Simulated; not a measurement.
# How long does r²SCAN take for Si72CN95H?

The system is a supercell of composition Si72CN95H with a charge of +1 per cell. A run at the r²SCAN level (169 atoms, 1×1×1 k mesh) finished in 2.5 min, on 8 threads of an Arm Neoverse V2. Every run below took under five minutes.

Cell: 169 atoms, edges of 13.273, 13.273 and 11.705 Å, angles of 90°, 90° and 120°, 10.57 Å³ per atom. Single points with forces, run with an electronic-structure code. Settings: a 1×1×1 k mesh; spin-polarised; total moment held. Hardware for each run: 8 threads of an Arm Neoverse V2.

| Method | Basis | Gap (eV) | Largest force (eV/Å) | Net moment (μB) | Wall time | Notes |
| --- | --- | --- | --- | --- | --- | --- |
| PBE | PAW (an earlier set), 420 eV | 0.02 | 0.020 | 1.00 | 22 s | started from an earlier run |
| r²SCAN | PAW (an earlier set), 500 eV | 0.02 | 0.329 | 1.00 | 2.5 min |  |

No ratio is drawn from the two times, since the runs differ in settings.

The r²SCAN run was launched with `dft run input.yaml --threads 8 --pin off --max-ram 19783MiB --backend cpu --events-out ev --progress --plain --runs-dir out`.

Times are wall-clock times, each measured once on a shared host, where other jobs can slow it. The times of the program are those of a development build of December 2026. With spin, its times can include a search for a lower state. Gaps lie between the cell's highest filled and lowest empty level on the k mesh. Results belong to these settings; their convergence is not shown here.
